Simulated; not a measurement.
# Timings for Al2B3: PBE, PBE0 and more

Al2B3 has 5 atoms, and is taken here with a charge of +1 and with spin multiplicity 3, which need not be its ground state. A run at the PBE0-D4/def2-TZVP level (167 basis functions) finished in 4.0 s, on 4 threads of an Arm Neoverse V1. Every run below took under ten seconds.

Neighbour distances: Al–Al 2.58 Å, Al–B 2.02 to 2.43 Å, B–B 1.54 to 1.77 Å. Single points, computed with an electronic-structure code. Settings: def2-TZVP (167 functions); unrestricted; no search from other starts. Each run used 4 threads of an Arm Neoverse V1.

| Method | Energy (hartree) | Wall time | Notes |
| --- | --- | --- | --- |
| PBE-D4 | −558.59425 | 2.3 s | started from an earlier run |
| r²SCAN-D4 | −558.86666 | 5.5 s | started from an earlier run |
| PBE0-D4 | −558.63514 | 4.0 s |  |

No ratio to PBE-D4 is drawn for r²SCAN-D4 or PBE0-D4, because of different settings or a start from an earlier run.

The PBE0-D4 run was launched with `dft run in.yaml --threads 4 --pin off --events-out ev --progress --plain --max-ram 4787MiB`.

Each time is the wall time of a single run on a shared host, where other jobs can slow it. The times of the program are those of a development build of December 2026. The results hold for the settings shown, and need not be converged.
